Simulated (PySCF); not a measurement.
# CH10GeO2Si2: results and run times by method

CH10GeO2Si2 (SMILES C[SiH2][O][GeH2][O][SiH3]) has 16 atoms, and is taken here as neutral and with spin multiplicity 1. A TDDFT calculation at the PBE0/def2-SVPD level (232 basis functions) finished in 52 s in PySCF, on 1 thread of an Arm Neoverse V1. Every run below took under a minute.

Neighbour distances include: Ge–O 1.72 Å, Si–O 1.63 to 1.64 Å, Si–C 1.90 Å, Ge–H 1.50 Å. TDDFT calculations with polarisability, computed with PySCF 2.14.0 (with in-house routines). Settings: density fitting. Each run used 1 thread of an Arm Neoverse V1.
- B3LYP (6-31G, 100 functions; 6 singlets and 2 triplets): 14 s; lowest singlet excitation 6.82 eV, HOMO–LUMO gap 7.84 eV
- PBE0 (def2-SVPD, 232 functions; 6 singlets and 2 triplets; also fields on a grid): 52 s; lowest singlet excitation 6.99 eV, HOMO–LUMO gap 8.25 eV

No ratio is drawn from the two times, since the runs differ in settings.

Times are wall-clock times, each measured once on a shared host, where other jobs can slow it. Results belong to these settings; their convergence is not shown here.
